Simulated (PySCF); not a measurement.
C3H2NO: results and run times by method

C3H2NO (SMILES [c]1cocn1) has 7 atoms, and is taken here as neutral and with spin multiplicity 2. A run at the HSE06/def2-TZVP level (167 basis functions) took 17 s in PySCF, on 1 thread of an Arm Neoverse V2.

Neighbour distances: C–O 1.34 to 1.37 Å, C–N 1.30 to 1.34 Å, C–C 1.36 Å, C–H 1.08 to 1.09 Å. Single points, run with PySCF 2.14.0 (with in-house routines). Settings: def2-TZVP (167 functions); unrestricted; density fitting. Each one ran with 1 thread of an Arm Neoverse V2.

Method         Energy (hartree)  Dipole (D)  Wall time
BLYP-D3(BJ)    −245.42338        1.83        10 s
PBE-D3(BJ)     −245.19978        1.86        10 s
r²SCAN-D3(BJ)  −245.34664        1.86        27 s
HSE06          −245.21659        1.86        17 s
PBE0-D3(BJ)    −245.19904        1.86        8.4 s
ωB97X-D3(BJ)   −245.53999        1.90        9.8 s

On like hardware and at like settings, PBE0-D3(BJ) took about 0.82 times as long as PBE-D3(BJ). A ratio under one can come from fewer iterations or a quieter host. No ratio to PBE-D3(BJ) is drawn for r²SCAN-D3(BJ), since the runs differ in settings.

Times are wall-clock times, each measured once on a shared host, where other jobs can slow it. Results belong to these settings; their convergence is not shown here.
